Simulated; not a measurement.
# The cost of calculations on LiTa3O4

The system is a crystal of composition LiTa3O4. A run at the r²SCAN level (16 atoms, 12×12×2 k mesh) needed 1.8 min, on 1 thread of an Intel Xeon at 2.7 GHz.

Cell: 16 atoms, space group P6_3/mmc, edges of 2.894, 2.894 and 24.678 Å, angles of 90°, 90° and 120°, 11.18 Å³ per atom. Single points with forces and stress, computed with an electronic-structure code. Settings: no spin polarisation. Hardware for each run: 1 thread of an Intel Xeon at 2.7 GHz.

| Method | Basis | k mesh | Gap (eV) | Pressure (GPa) | Largest force (eV/Å) | Wall time |
| --- | --- | --- | --- | --- | --- | --- |
| PBE | PAW, 420 eV | 12×12×1 | none | 0.1 | 0.002 | 20 s |
| r²SCAN | PAW, 500 eV | 12×12×2 | none | −5.4 | 0.258 | 1.8 min |

No cost ratio is given, since the runs differ in settings.

The r²SCAN run was launched with `dft run input.yaml --threads 1 --pin off --max-ram 2560MiB --backend cpu --events-out ev --progress --plain --runs-dir out`.

Times are wall-clock times, each measured once on a host shared with other jobs, which makes it rough. The program was a development build of December 2026, and later builds may differ in speed. The results hold for the settings shown, and need not be converged.
